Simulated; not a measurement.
# BSiH3OCl: results and run times by method

BSiH3OCl has 7 atoms, and is taken here with a charge of −1 and with spin multiplicity 1. A run at the CCSD(T)/def2-TZVPPD level (227 basis functions) took 75 s, on 2 threads of an Intel Xeon Platinum 8259CL (Cascade Lake). Every run below took under five minutes.

Neighbour distances include: B–Cl 1.83 Å, B–Si 2.00 Å, B–O 1.38 Å, Si–H 1.52 to 1.54 Å. Single points, computed with an electronic-structure code. Settings: def2-TZVPPD (227 functions). Hardware for each run: 2 threads of an Intel Xeon Platinum 8259CL (Cascade Lake).

| Method | Energy (hartree) | Correlation energy (hartree) | HOMO–LUMO gap (eV) | Wall time | Notes |
| --- | --- | --- | --- | --- | --- |
| PBE-D4 | −851.29052 | – | – | 3.0 s |  |
| r²SCAN-D4 | −851.63217 | – | – | 4.9 s |  |
| B3LYP-D4 | −851.79506 | – | – | 4.4 s |  |
| PBE0-D4 | −851.35659 | – | 3.76 | 4.1 s |  |
| ωB97M-V | −851.65987 | – | – | 12 s |  |
| CCSD(T) | −850.61018 | −0.74335 | – | 75 s | 12 frozen orbitals |

At the same numerical settings on the same kind of machine, r²SCAN-D4 took about 1.7 times as long as PBE-D4, ωB97M-V about 4.1 times and CCSD(T) about 25 times.

The CCSD(T) run was launched with `dft run in.yaml --threads 2 --pin off --events-out ev --progress --plain --max-ram 4352MiB`.

Each time is the wall time of a single run on a shared host, where other jobs can slow it. The program was a development build of December 2026, and later builds may differ in speed. Unless noted, its times include a search for a lower state from other starts. The results hold for the settings shown, and need not be converged.
